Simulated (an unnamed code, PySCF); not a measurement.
How long does CCSD(T) take for C3H6F2Ge?

C3H6F2Ge (SMILES F[CH]1C[CH2][GeH]1[F]) has 12 atoms, and is taken here as neutral and with spin multiplicity 1. A run at the CCSD(T)/def2-SVP level (132 basis functions) finished in 25 s in the unnamed code, on 4 threads of an Arm Neoverse V1. Every run below took under a minute.

Neighbour distances include: Ge–F 1.76 Å, Ge–C 1.98 to 2.01 Å, C–F 1.37 Å, C–C 1.55 to 1.56 Å. Single points, run with the unnamed code. Hardware for each run: 4 threads of an Arm Neoverse V1.

Method   Basis                       Energy (hartree)  Correlation energy (hartree)  Wall time  Notes
MP2      def2-TZVPP (287 functions)  −2392.73025       −1.25817                      6.3 s      14 frozen orbitals
CCSD(T)  def2-SVP (132 functions)    −2391.89726       −1.07512                      25 s       14 frozen orbitals

No cost ratio is given, since the runs differ in settings.

Another geometry was used too. Neighbour distances include: Ge–F 1.76 Å, Ge–C 2.02 to 2.05 Å, C–F 1.37 Å, C–C 1.54 Å. TDDFT calculation with polarisability, computed with PySCF 2.14.0 (with in-house routines). Settings: def2-SVPD (192 functions); density fitting; PBE0 (6 singlets and 2 triplets). Result: lowest singlet excitation 6.13 eV, HOMO–LUMO gap 7.57 eV.

Another geometry was used too. Neighbour distances include: Ge–F 1.76 Å, Ge–C 2.01 to 2.05 Å, C–F 1.37 Å, C–C 1.54 Å. Single point, computed with the unnamed code. Settings: def2-SVP (132 functions); no search from other starts. r²SCAN-D4 took 1.7 s on 4 threads of an Arm Neoverse V1. Result: energy −2393.94806 hartree.

The CCSD(T)/def2-SVP run was launched with:
    dft run input.yaml --threads 4 --pin off --max-ram 7830MiB --events-out events.jsonl --progress --plain --runs-dir runs

Times are wall-clock times, each measured once on a shared host, where other jobs can slow it. The unnamed code was a development build of December 2026, and later builds may differ in speed. Unless noted, its times include a search for a lower state from other starts. Results belong to these settings; their convergence is not shown here.
